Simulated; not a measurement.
CH4In at 6 levels of theory: results, times and hardware

CH4In (SMILES [CH2][InH2]) has 6 atoms, and is taken here as neutral and with spin multiplicity 2. A run at the CCSD(T)/def2-TZVPP level (137 basis functions) finished in 45 s, on 2 threads of an Arm Neoverse V2. Every run below took under a minute.

Neighbour distances: In–C 2.12 Å, In–H 1.72 Å, C–H 1.09 Å. Single points, run with an electronic-structure code. Settings: def2-TZVPP (137 functions); unrestricted; core potential. Each run used 2 threads of an Arm Neoverse V2.

Method     Energy (hartree)  Correlation energy (hartree)  Wall time  Notes
PBE-D4     −230.49913        –                             1.7 s
r²SCAN-D4  −230.60737        –                             3.8 s
B3LYP-D4   −230.64014        –                             2.2 s
PBE0-D4    −230.50929        –                             2.0 s
ωB97M-V    −230.47378        –                             7.0 s
CCSD(T)    −229.82072        −0.47846                      45 s       5 frozen orbitals

No ratio to PBE-D4 is drawn for the higher levels, because of different settings or searches for a lower state.

The CCSD(T) run was launched with:
    dft run in.yaml --threads 2 --pin off --events-out ev --progress --plain --max-ram 4352MiB

Times are wall-clock times, each measured once on a shared host, where other jobs can slow it. The times of the program are those of a development build of December 2026. Unless noted, its times include a search for a lower state from other starts. Results belong to these settings; their convergence is not shown here.
